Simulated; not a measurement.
# The cost of calculations on BaTiS3

The system is a periodic cell of composition BaTiS3. A relaxation of cell and atoms at the r²SCAN level (30 atoms, 6×6×6 k mesh) took 5.5 min, on 8 threads of an AMD EPYC 9R45 (Zen 5). Every run below took under ten minutes.

Starting cell: 30 atoms, space group P6_3cm, edges of 11.777, 11.777 and 5.928 Å, angles of 90°, 90° and 120°, 23.74 Å³ per atom. Relaxations of cell and atoms, computed with an electronic-structure code. Settings: a 6×6×6 k mesh; no spin polarisation. Each one ran with 8 threads of an AMD EPYC 9R45 (Zen 5).

| Method | Basis | Relaxed volume (Å³/atom) | Gap (eV) | Wall time |
| --- | --- | --- | --- | --- |
| LDA | PAW, 420 eV | 21.40 | none | 3.3 min |
| PBE-D3(BJ) | PAW, 420 eV | 22.42 | 0.07 | 3.5 min |
| r²SCAN | PAW, 500 eV | 23.58 | 0.40 | 5.5 min |

No ratio to PBE-D3(BJ) is drawn for r²SCAN, since the runs differ in settings.

The r²SCAN run was launched with `dft run input.yaml --threads 8 --pin off --max-ram 22528MiB --backend cpu --events-out ev --progress --plain --runs-dir out`.

Times are wall-clock times, each measured once on a shared host, where other jobs can slow it. The program was a development build of December 2026, and later builds may differ in speed. Gaps are read on the k mesh, which can miss the band edges. The results hold for the settings shown, and need not be converged.
